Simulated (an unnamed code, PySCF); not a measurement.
# SiH3SOF at 13 levels of theory: results, times and hardware

SiH3SOF (SMILES O[SiH](F)S) has 7 atoms, and is taken here as neutral and with spin multiplicity 1. A run at the CCSD(T)/def2-TZVPP level (188 basis functions) needed 61 s in the unnamed code, on 2 threads of an Arm Neoverse V2. Every run below took under five minutes.

Neighbour distances include: Si–S 2.12 Å, Si–F 1.59 Å, Si–O 1.62 Å, S–H 1.34 Å. Single points, run with the unnamed code. Each one ran with 2 threads of an Arm Neoverse V2.

| Method | Basis | Energy (hartree) | Correlation energy (hartree) | HOMO–LUMO gap (eV) | Dipole (D) | Wall time | Notes |
| --- | --- | --- | --- | --- | --- | --- | --- |
| LDA | def2-TZVPP (188 functions) | −861.09906 | – | 5.77 | – | 1.2 s |  |
| BLYP-D4 | def2-TZVPP (188 functions) | −864.79718 | – | 5.70 | – | 1.9 s |  |
| B97M-V | def2-TZVPP (188 functions) | −864.57863 | – | 6.42 | – | 8.0 s |  |
| r²SCAN-D4 | def2-TZVPP (188 functions) | −864.68574 | – | 6.50 | 0.79 | 4.7 s | also forces |
| CAM-B3LYP-D4 | def2-TZVPP (188 functions) | −864.79234 | – | 10.34 | – | 3.2 s |  |
| HSE06-D4 | def2-TZVPP (188 functions) | −864.35834 | – | 7.24 | – | 3.2 s |  |
| PBE0-D4 | def2-TZVPP (188 functions) | −864.37991 | – | 8.02 | – | 2.8 s |  |
| PBE-QIDH | def2-TZVPP (188 functions) | −864.18889 | – | – | – | 4.8 s | 12 frozen orbitals |
| MP2 | def2-QZVPP (344 functions) | −863.66428 | −0.85652 | – | – | 16 s | 12 frozen orbitals |
| RPA@PBE | def2-TZVPP (188 functions) | −863.97173 | −1.24788 | – | – | 4.4 s | 12 frozen orbitals |
| CCSD(T) | def2-TZVPP (188 functions) | −863.62176 | −0.84342 | – | – | 61 s | 12 frozen orbitals |

With matching settings and hardware, PBE-QIDH/def2-TZVPP took about 4.0 times as long as LDA/def2-TZVPP, RPA@PBE/def2-TZVPP about 3.7 times and CCSD(T)/def2-TZVPP about 51 times. No ratio to LDA/def2-TZVPP is drawn for r²SCAN-D4/def2-TZVPP or MP2/def2-QZVPP, since the runs differ in settings.

Neighbour distances include: Si–S 2.12 Å, Si–F 1.59 Å, Si–O 1.62 Å, S–H 1.34 Å. The geometry need not be a minimum. Single points, computed with PySCF 2.14.0.

| Method | Basis | Energy (hartree) | Correlation energy (hartree) | HOMO–LUMO gap (eV) | Dipole (D) | Hardware | Notes |
| --- | --- | --- | --- | --- | --- | --- | --- |
| HF | def2-TZVP (154 functions) | −862.77572 | – | 14.06 | 0.82 | 1 thread, Arm Neoverse V1 |  |
| MP2 | aug-pcseg-1 (127 functions) | −863.18993 | −0.62066 | – | – | 1 thread, Intel Xeon at 2.5 GHz (Skylake/Cascade Lake) | 12 frozen orbitals; density fitting with aug-cc-pvtz-jkfit |
| G₀W₀@SVWN5 | def2-TZVP (154 functions) | – | – | 11.78 | – | 1 thread, Arm Neoverse V1 |  |

No ratio to HF/def2-TZVP is drawn for MP2/aug-pcseg-1 or G₀W₀@SVWN5/def2-TZVP, since the runs differ in hardware or settings. The GW gap is that between quasiparticle levels.

The CCSD(T)/def2-TZVPP run was launched with `dft run in.yaml --threads 2 --pin off --events-out ev --progress --plain --max-ram 4352MiB`.

Each time is the wall time of a single run on a host shared with other jobs, which makes it rough. The times of the unnamed code are those of a development build of December 2026. Unless noted, its times include a search for a lower state from other starts. Results belong to these settings; their convergence is not shown here.
